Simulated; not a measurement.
# SiN2H at 3 levels of theory: results, times and hardware

SiN2H (SMILES N1=[Si]=[NH+]1) has 4 atoms, and is taken here with a charge of +1 and with spin multiplicity 1. A run at the CCSD(T)/def2-TZVPP level (118 basis functions) took 8.7 s, on 1 thread of an Arm Neoverse V2. Every run below took under ten seconds.

Neighbour distances: Si–N 1.82 to 1.89 Å, N–N 1.24 Å, N–H 1.04 Å. Single points, run with an electronic-structure code. Hardware for each run: 1 thread of an Arm Neoverse V2.

| Method | Basis | Energy (hartree) | Correlation energy (hartree) | HOMO–LUMO gap (eV) | Wall time | Notes |
| --- | --- | --- | --- | --- | --- | --- |
| PBE0 | def2-TZVPD (126 functions) | −399.02786 | – | 5.37 | 2.7 s | also forces |
| CCSD(T) | def2-TZVPP (118 functions) | −398.62489 | −0.50503 | – | 8.7 s | 7 frozen orbitals |

No cost ratio is given, since the runs differ in settings.

Another geometry was used too. Neighbour distances: Si–N 1.85 to 1.86 Å, N–N 1.22 Å, N–H 1.03 Å. Single point, run with an electronic-structure code. Settings: def2-SVP (51 functions); no search from other starts. r²SCAN-D4 took 1.1 s on 1 thread of an Arm Neoverse V2. Result: energy −398.94863 hartree, HOMO–LUMO gap 3.06 eV.

The CCSD(T)/def2-TZVPP run was launched with `dft run input.yaml --threads 1 --pin off --max-ram 2610MiB --events-out events.jsonl --progress --plain --runs-dir runs`.

Each time is the wall time of a single run on a host shared with other jobs, which makes it rough. The program was a development build of December 2026, and later builds may differ in speed. Unless noted, its times include a search for a lower state from other starts. Results belong to these settings; their convergence is not shown here.
